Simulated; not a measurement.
# TiN2H6O2: results and run times by method

TiN2H6O2 (SMILES [NH2][Ti]([NH2])([OH])[OH]) has 11 atoms, and is taken here as neutral and with spin multiplicity 1. A run at the CCSD(T)/def2-TZVPP level (272 basis functions) finished in 5.5 min, on 4 threads of an Arm Neoverse V2. Every run below took under ten minutes.

Neighbour distances: Ti–O 1.81 Å, Ti–N 1.89 Å, O–H 0.96 Å, N–H 1.01 Å. Single points, computed with an electronic-structure code. Hardware for each run: 4 threads of an Arm Neoverse V2.

| Method | Basis | Energy (hartree) | Correlation energy (hartree) | HOMO–LUMO gap (eV) | Dipole (D) | Wall time | Notes |
| --- | --- | --- | --- | --- | --- | --- | --- |
| LDA | def2-TZVPP (272 functions) | −1109.32831 | – | 3.65 | – | 1.4 s |  |
| BLYP-D4 | def2-TZVPP (272 functions) | −1113.34103 | – | 3.64 | – | 2.2 s |  |
| B97M-V | def2-TZVPP (272 functions) | −1113.05818 | – | 4.14 | – | 9.5 s |  |
| r²SCAN-D4 | def2-TZVPP (272 functions) | −1113.18600 | – | 4.08 | 0.80 | 5.5 s | also forces |
| HSE06-D4 | def2-TZVPP (272 functions) | −1112.82468 | – | 5.32 | – | 3.3 s |  |
| LC-ωPBE | def2-TZVPP (272 functions) | −1112.99152 | – | 11.24 | – | 2.9 s |  |
| PBE0-D4 | def2-TZVPP (272 functions) | −1112.84582 | – | 6.11 | – | 3.1 s |  |
| B2PLYP | def2-TZVPP (272 functions) | −1112.99229 | – | – | – | 9.0 s | 9 frozen orbitals |
| MP2 | def2-QZVPP (501 functions) | −1112.30058 | −1.46703 | – | – | 20 s | 9 frozen orbitals |
| RPA@PBE | def2-TZVPP (272 functions) | −1112.79908 | −2.10732 | – | – | 8.5 s | 9 frozen orbitals |
| CCSD(T) | def2-TZVPP (272 functions) | −1112.24302 | −1.43730 | – | – | 5.5 min | 9 frozen orbitals |

On like hardware and at like settings, B2PLYP/def2-TZVPP took about 6.7 times as long as LDA/def2-TZVPP, RPA@PBE/def2-TZVPP about 6.3 times and CCSD(T)/def2-TZVPP about 240 times. No ratio to LDA/def2-TZVPP is drawn for r²SCAN-D4/def2-TZVPP or MP2/def2-QZVPP, since the runs differ in settings.

The CCSD(T)/def2-TZVPP run was launched with `dft run in.yaml --threads 4 --pin off --events-out ev --progress --plain --max-ram 10444MiB`.

Each time is the wall time of a single run on a shared host, where other jobs can slow it. The program was a development build of December 2026, and later builds may differ in speed. Unless noted, its times include a search for a lower state from other starts. Results belong to these settings; their convergence is not shown here.
